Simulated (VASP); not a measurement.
# What PBEsol and r²SCAN cost for CuSi16H4

The system is a slab of composition CuSi16H4. A run at the r²SCAN-D3(BJ) level (21 atoms, 2×2×1 k mesh) took 52 min in VASP, with 1 MPI rank on an Intel Xeon.

Cell: 21 atoms, edges of 7.679, 7.679 and 16.419 Å, angles of 90°, 90° and 60°. Single point with forces, stress and populations, run with VASP 6.6.1. Settings: plane waves to 520 eV with PAW (Cu, H, Si); a 2×2×1 k mesh; spin-polarised. r²SCAN-D3(BJ) took 52 min with 1 MPI rank on an Intel Xeon. Result: gap 0.97 eV, largest force 0.098 eV/Å, net moment 1.00 μB.

The time of r²SCAN-D3(BJ) includes a first step with PBE, which took 19 min.

Another structure of this composition: 21 atoms, edges of 7.679, 7.679 and 17.419 Å, angles of 90°, 90° and 60°. Single point with forces, stress and populations, run with VASP 6.6.1. Settings: plane waves to 520 eV with PAW (Cu, H, Si); a 2×2×1 k mesh; spin-polarised. PBEsol took 34 min with 1 MPI rank on an Intel Xeon Platinum 8259CL (Cascade Lake). Result: gap 0.45 eV, largest force 0.178 eV/Å, net moment 2.99 μB.

Each step of the r²SCAN-D3(BJ) run was launched with `mpirun -np 1 vasp_std > vasp.out`.

Times are wall-clock times, each measured once on a shared host, where other jobs can slow it. Gaps lie between the cell's highest filled and lowest empty level on the k mesh. Results belong to these settings; their convergence is not shown here.
